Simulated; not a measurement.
How long does HSE06 take for Y31FeO48?

The system is a supercell of composition Y31FeO48 with a charge of −1 per cell. A run at the HSE06 level (80 atoms, 1×1×1 shifted k mesh) took 56 s, on one NVIDIA H100 GPU and 4 threads of an AMD EPYC 7R13 (Zen 3). Every run below took under a minute.

Cell: 80 atoms, edges of 10.544 Å, angles of 90°, 14.65 Å³ per atom. Single point with forces, populations and analysis of states, computed with an electronic-structure code. Settings: plane waves to 420 eV with PAW; a 1×1×1 shifted k mesh; no spin polarisation; symmetry off. HSE06 took 56 s on one NVIDIA H100 GPU and 4 threads of an AMD EPYC 7R13 (Zen 3). Result: gap 3.88 eV, largest force 0.263 eV/Å.

Starting cell: 80 atoms, edges of 10.544 Å, angles of 90°, 14.65 Å³ per atom. Its atoms' positions may differ from those above. Relaxation of the atoms, computed with an electronic-structure code. Further output: populations. Settings: plane waves to 420 eV with PAW; a 1×1×1 shifted k mesh; no spin polarisation; symmetry off. PBEsol took 9.4 s on one NVIDIA H100 GPU and 4 threads of an AMD EPYC 7R13 (Zen 3). Result: gap 0.46 eV.

The HSE06 run was launched with:
    dft run in.yaml --threads 4 --pin off --max-ram 42750MiB --runs-dir r --events-out ev --progress --plain --backend cuda --devices 0, --max-vram 37GiB

Times are wall-clock times, each measured once on a host shared with other jobs, which makes it rough. Other jobs may have used the GPU too. The program was a development build of December 2026, and later builds may differ in speed. Gaps lie between the cell's highest filled and lowest empty level on the k mesh. Results belong to these settings; their convergence is not shown here.
